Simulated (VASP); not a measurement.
# LaZrO3 at 3 levels of theory: results, times and hardware

The system is a crystal of composition LaZrO3. A run at the r²SCAN level (5 atoms, 6×6×6 k mesh) took 2.0 min in VASP, with 1 MPI rank on an AMD EPYC 7R13 (Zen 3).

Cell: 5 atoms, space group Pm-3m, edges of 4.194 Å, angles of 90°, 14.75 Å³ per atom. Single points, computed with VASP 6.6.1. Settings: plane waves to 520 eV with PAW (La, O, Zr_sv); a 6×6×6 k mesh; no spin polarisation.

| Method | Gap (eV) | Pressure (GPa) | Wall time | Hardware | Notes |
| --- | --- | --- | --- | --- | --- |
| PBE | none | −2.5 | 47 s | 1 MPI rank, AMD EPYC 7R43 (Zen 3) |  |
| RPBE | none | 1.0 | 41 s | 1 MPI rank, AMD EPYC 7R13 (Zen 3) | also fields on a grid |
| r²SCAN | none | −5.0 | 2.0 min | 1 MPI rank, AMD EPYC 7R13 (Zen 3) | also fields on a grid |

No ratio to PBE is drawn for r²SCAN, since the runs differ in hardware and settings. The time of r²SCAN includes a first step with PBE, which took 29 s. A busy host probably lengthened the runs of RPBE and r²SCAN.

Each step of the r²SCAN run was launched with `mpirun -np 1 vasp_std > vasp.out`.

Each time is the wall time of a single run on a shared host, where other jobs can slow it. Results belong to these settings; their convergence is not shown here.
